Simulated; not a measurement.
# CCl3NOTi: results and run times by method

CCl3NOTi (SMILES O=C=[N][Ti]([Cl])([Cl])[Cl]) has 7 atoms, and is taken here as neutral and with spin multiplicity 1. A run at the CCSD(T)/def2-SVP level (127 basis functions) needed 19 s, on 4 threads of an Arm Neoverse V1.

Neighbour distances: Ti–Cl 2.17 Å, Ti–N 1.85 Å, C–O 1.16 Å, C–N 1.21 Å. Single points, run with an electronic-structure code. Each run used 4 threads of an Arm Neoverse V1.

| Method | Basis | Energy (hartree) | Correlation energy (hartree) | HOMO–LUMO gap (eV) | Dipole (D) | Wall time | Notes |
| --- | --- | --- | --- | --- | --- | --- | --- |
| LDA | def2-TZVPP (283 functions) | −2390.76874 | – | 3.55 | – | 2.3 s |  |
| revPBE-D4 | def2-TZVPP (283 functions) | −2398.17548 | – | 3.58 | – | 3.7 s |  |
| B97M-V | def2-TZVPP (283 functions) | −2397.94710 | – | 3.96 | – | 16 s |  |
| r²SCAN-D4 | def2-TZVPP (283 functions) | −2398.35142 | – | 3.91 | 0.08 | 10 s | also forces |
| HSE06-D4 | def2-TZVPP (283 functions) | −2397.65806 | – | 4.93 | – | 8.5 s |  |
| PBE0-D4 | def2-TZVPP (283 functions) | −2397.69668 | – | 5.69 | – | 7.5 s |  |
| r²SCANh-D4 | def2-TZVPP (283 functions) | −2398.31426 | – | 4.71 | – | 13 s |  |
| PBE-QIDH | def2-TZVPP (283 functions) | −2397.29490 | – | – | – | 13 s | 23 frozen orbitals |
| MP2 | def2-TZVPP (283 functions) | −2396.01239 | −1.56394 | – | – | 7.5 s | 23 frozen orbitals |
| RPA@PBE | def2-TZVPP (283 functions) | −2396.73204 | −2.42799 | – | – | 9.5 s | 23 frozen orbitals |
| CCSD(T) | def2-SVP (127 functions) | −2394.88827 | −1.24524 | – | – | 19 s | 23 frozen orbitals |

With matching settings and hardware, PBE-QIDH/def2-TZVPP took about 5.5 times as long as LDA/def2-TZVPP, MP2/def2-TZVPP about 3.3 times and RPA@PBE/def2-TZVPP about 4.2 times. No ratio to LDA/def2-TZVPP is drawn for r²SCAN-D4/def2-TZVPP or CCSD(T)/def2-SVP, since the runs differ in settings.

The CCSD(T)/def2-SVP run was launched with `dft run in.yaml --threads 4 --pin off --events-out ev --progress --plain --max-ram 11315MiB`.

Times are wall-clock times, each measured once on a shared host, where other jobs can slow it. The program was a development build of December 2026, and later builds may differ in speed. Unless noted, its times include a search for a lower state from other starts. Results belong to these settings; their convergence is not shown here.
